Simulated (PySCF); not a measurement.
# Timings for C6H10O: mPW1PW91 and PBE0

C6H10O (SMILES C=CC(C)C(C)=O) has 17 atoms, and is taken here as neutral and with spin multiplicity 1. An NMR calculation at the PBE0/pcSseg-1 level (169 basis functions) took 18 s in PySCF, on 1 thread of an Arm Neoverse V2. Every run below took under a minute.

Neighbour distances: C–O 1.20 Å, C–C 1.32 to 1.53 Å, C–H 1.08 to 1.09 Å. NMR calculations, run with PySCF 2.14.0 (with in-house routines). Settings: density fitting. Each run used 1 thread of an Arm Neoverse V2.

| Method | Basis | Mean C shielding (ppm) | Mean H shielding (ppm) | HOMO–LUMO gap (eV) | Wall time | Notes |
| --- | --- | --- | --- | --- | --- | --- |
| PBE0 | pcSseg-1 (169 functions) | 88.4 | 28.70 | 6.28 | 18 s | also field gradients |
| mPW1PW91 | IGLO-II (214 functions) | 90.6 | 29.18 | 6.29 | 21 s |  |

No ratio is drawn from the two times, since the runs differ in settings.

Each time is the wall time of a single run on a shared host, where other jobs can slow it. The results hold for the settings shown, and need not be converged.
